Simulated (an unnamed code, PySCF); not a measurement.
C3H10B2O: results and run times by method

C3H10B2O (SMILES BCBOCC) has 16 atoms, and is taken here as neutral and with spin multiplicity 1. A run at the CCSD(T)/def2-SVP level (134 basis functions) needed 13 s in the unnamed code, on 4 threads of an Arm Neoverse V2.

Neighbour distances include: C–O 1.41 Å, B–O 1.34 Å, C–C 1.51 Å, B–C 1.55 to 1.58 Å. Single points, run with the unnamed code. Each one ran with 4 threads of an Arm Neoverse V2.

Method   Basis                       Energy (hartree)  Correlation energy (hartree)  Wall time  Notes
MP2      def2-TZVPP (326 functions)  −244.74404        −0.96050                      4.5 s      6 frozen orbitals
CCSD(T)  def2-SVP (134 functions)    −244.38767        −0.87668                      13 s       6 frozen orbitals

No cost ratio is given, since the runs differ in settings.

Another geometry was used too. Neighbour distances include: C–O 1.41 Å, B–O 1.32 Å, C–C 1.52 Å, B–C 1.56 to 1.61 Å. NMR calculation with field gradients, computed with PySCF 2.14.0 (with in-house routines). Settings: aug-pcSseg-1 (246 functions); density fitting; ωB97X-D. Result: mean C shielding 144.1 ppm, mean H shielding 27.89 ppm, HOMO–LUMO gap 10.44 eV.

Another geometry was used too. Neighbour distances include: C–O 1.41 Å, B–O 1.33 Å, C–C 1.52 Å, B–C 1.56 to 1.60 Å. Single point, run with the unnamed code. Settings: def2-SVP (134 functions); no search from other starts. r²SCAN-D4 took 1.2 s on 4 threads of an Arm Neoverse V2. Result: energy −244.94618 hartree.

The CCSD(T)/def2-SVP run was launched with:
    dft run input.yaml --threads 4 --pin off --max-ram 7830MiB --events-out events.jsonl --progress --plain --runs-dir runs

Each time is the wall time of a single run on a host shared with other jobs, which makes it rough. The times of the unnamed code are those of a development build of December 2026. Unless noted, its times include a search for a lower state from other starts. The results hold for the settings shown, and need not be converged.
